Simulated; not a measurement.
# How long does HSE06 take for Al32N31Br?

The system is a supercell of composition Al32N31Br with a charge of +2 per cell. A run at the HSE06 level (64 atoms, 1×1×1 shifted k mesh) needed 94 s, on 7 threads of an Arm Neoverse V2. Every run below took under five minutes.

Cell: 64 atoms, edges of 8.755 Å, angles of 90°, 10.49 Å³ per atom. Single point with forces, populations and analysis of states, run with an electronic-structure code. Settings: plane waves to 420 eV with PAW; a 1×1×1 shifted k mesh; no spin polarisation; symmetry off. HSE06 took 94 s on 7 threads of an Arm Neoverse V2. Result: gap 5.01 eV, largest force 0.112 eV/Å.

Starting cell: 64 atoms, edges of 8.755 Å, angles of 90°, 10.49 Å³ per atom. Its atoms' positions may differ from those above. Relaxation of the atoms, computed with an electronic-structure code. Further output: populations. Settings: plane waves to 420 eV with PAW; a 1×1×1 shifted k mesh; no spin polarisation; symmetry off. PBEsol took 19 s on 7 threads of an Arm Neoverse V2. Result: gap 3.64 eV.

The HSE06 run was launched with `dft run in.yaml --threads 7 --pin off --max-ram 13300MiB --runs-dir r --events-out ev --progress --plain`.

Each time is the wall time of a single run on a host shared with other jobs, which makes it rough. The times of the program are those of a development build of December 2026. Gaps lie between the cell's highest filled and lowest empty level on the k mesh. The 1×1×1 mesh is coarse, and a denser one would cost more. The results hold for the settings shown, and need not be converged.
